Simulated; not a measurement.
# The cost of calculations on AlGeSiH4

AlGeSiH4 (SMILES [AlH]1<-[SiH3][Ge]1) has 7 atoms, and is taken here as neutral and with spin multiplicity 2. A run at the CCSD(T)/def2-SVP level (88 basis functions) finished in 8.7 s, on 2 threads of an Arm Neoverse V2. Every run below took under a minute.

Neighbour distances include: Ge–Si 2.48 Å, Al–Ge 2.41 Å, Al–Si 2.63 Å, Si–H 1.50 to 1.57 Å. Single points, run with an electronic-structure code. Settings: unrestricted. Hardware for each run: 2 threads of an Arm Neoverse V2.
- PBE0 (def2-TZVPD, 176 functions; also forces): 10 s; energy −2610.80159 hartree, dipole 1.12 D
- MP2 (def2-TZVPP, 188 functions; 19 frozen orbitals): 5.4 s; energy −2608.94731 hartree, correlation energy −0.43551 hartree
- CCSD(T) (def2-SVP, 88 functions; 19 frozen orbitals): 8.7 s; energy −2608.48321 hartree, correlation energy −0.42590 hartree

No ratio to PBE0/def2-TZVPD is drawn for MP2/def2-TZVPP or CCSD(T)/def2-SVP, since the runs differ in settings.

The CCSD(T)/def2-SVP run was launched with `dft run input.yaml --threads 2 --pin off --max-ram 4350MiB --events-out events.jsonl --progress --plain --runs-dir runs`.

Times are wall-clock times, each measured once on a shared host, where other jobs can slow it. The program was a development build of December 2026, and later builds may differ in speed. Unless noted, its times include a search for a lower state from other starts. Results belong to these settings; their convergence is not shown here.
